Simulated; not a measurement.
Timings for C2H5OSi: PBE, CCSD(T) and more

C2H5OSi has 9 atoms, and is taken here with a charge of +1 and with spin multiplicity 1. A run at the CCSD(T)/def2-TZVPP level (205 basis functions) finished in 75 s, on 2 threads of an Intel Xeon Platinum 8259CL (Cascade Lake). Every run below took under five minutes.

Neighbour distances include: Si–C 1.73 to 1.85 Å, C–O 1.40 Å, Si–H 1.47 Å, O–H 0.98 to 0.99 Å. Single points, computed with an electronic-structure code. Settings: def2-TZVPP (205 functions). Hardware for each run: 2 threads of an Intel Xeon Platinum 8259CL (Cascade Lake).

Method     Energy (hartree)  Correlation energy (hartree)  HOMO–LUMO gap (eV)  Wall time  Notes
PBE-D4     −443.18406        –                             –                   3.8 s
r²SCAN-D4  −443.39606        –                             –                   4.6 s
B3LYP-D4   −443.54254        –                             –                   3.8 s
PBE0-D4    −443.20763        –                             3.29                3.6 s
ωB97M-V    −443.42016        –                             –                   12 s
CCSD(T)    −442.75812        −0.72831                      –                   75 s       8 frozen orbitals

With matching settings and hardware, r²SCAN-D4 took about 1.2 times as long as PBE-D4, ωB97M-V about 3.0 times and CCSD(T) about 20 times.

The CCSD(T) run was launched with:
    dft run in.yaml --threads 2 --pin off --events-out ev --progress --plain --max-ram 4352MiB

Times are wall-clock times, each measured once on a host shared with other jobs, which makes it rough. The program was a development build of December 2026, and later builds may differ in speed. Unless noted, its times include a search for a lower state from other starts. The results hold for the settings shown, and need not be converged.
